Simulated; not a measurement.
CH6AlOSi: results and run times by method

CH6AlOSi has 10 atoms, and is taken here with a charge of +1 and with spin multiplicity 1. A run at the r²SCAN-D4/def2-SVP level (94 basis functions) finished in 1.9 s, on 2 threads of an Arm Neoverse V1. Every run below took under ten seconds.

Neighbour distances include: Si–O 1.75 Å, Al–O 1.82 Å, C–O 1.44 Å, Si–H 1.52 Å. No bond of normal length joins CH4AlOSi, H and H, which come within 0.84 Å. Single points, computed with an electronic-structure code. Each one ran with 2 threads of an Arm Neoverse V1.

Method     Basis                    Energy (hartree)  Wall time  Notes
r²SCAN-D4  def2-SVP (94 functions)  −648.16669        1.9 s      no search from other starts
HF         STO-3G (34 functions)    −639.19000        0.14 s

No ratio is drawn from the two times, since the runs differ in settings.

The r²SCAN-D4/def2-SVP run was launched with:
    dft run input.yaml --threads 2 --pin off --max-ram 4350MiB --events-out events.jsonl --progress --plain --runs-dir runs

Each time is the wall time of a single run on a shared host, where other jobs can slow it. The times of the program are those of a development build of December 2026. Unless noted, its times include a search for a lower state from other starts. Results belong to these settings; their convergence is not shown here.
